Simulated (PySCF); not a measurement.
# What WP04 and PBE0 cost for C6H10O

C6H10O (SMILES CC1CCC=CO1) has 17 atoms, and is taken here as neutral and with spin multiplicity 1. A run at the PBE0/def2-TZVP level (277 basis functions) needed 57 s in PySCF, on 1 thread of an Intel Xeon at 2.5 GHz.

Neighbour distances: C–O 1.35 to 1.43 Å, C–C 1.34 to 1.53 Å, C–H 1.09 to 1.11 Å. NMR calculation, run with PySCF 2.14.0 (with in-house routines). Settings: pcSseg-1 (169 functions); density fitting; continuum solvent, chloroform. WP04 took 49 s on 1 thread of an Intel Xeon at 2.5 GHz. Result: mean C shielding 106.2 ppm, mean H shielding 29.03 ppm, HOMO–LUMO gap 6.28 eV.

The geometry is the same as above. Single point, run with PySCF 2.14.0 (with in-house routines). Settings: def2-TZVP (277 functions); density fitting; continuum solvent, chloroform. PBE0 took 57 s on 1 thread of an Intel Xeon at 2.5 GHz. Result: energy −309.61335 hartree, HOMO–LUMO gap 7.24 eV, dipole 1.61 D.

Each time is the wall time of a single run on a shared host, where other jobs can slow it. The results hold for the settings shown, and need not be converged.
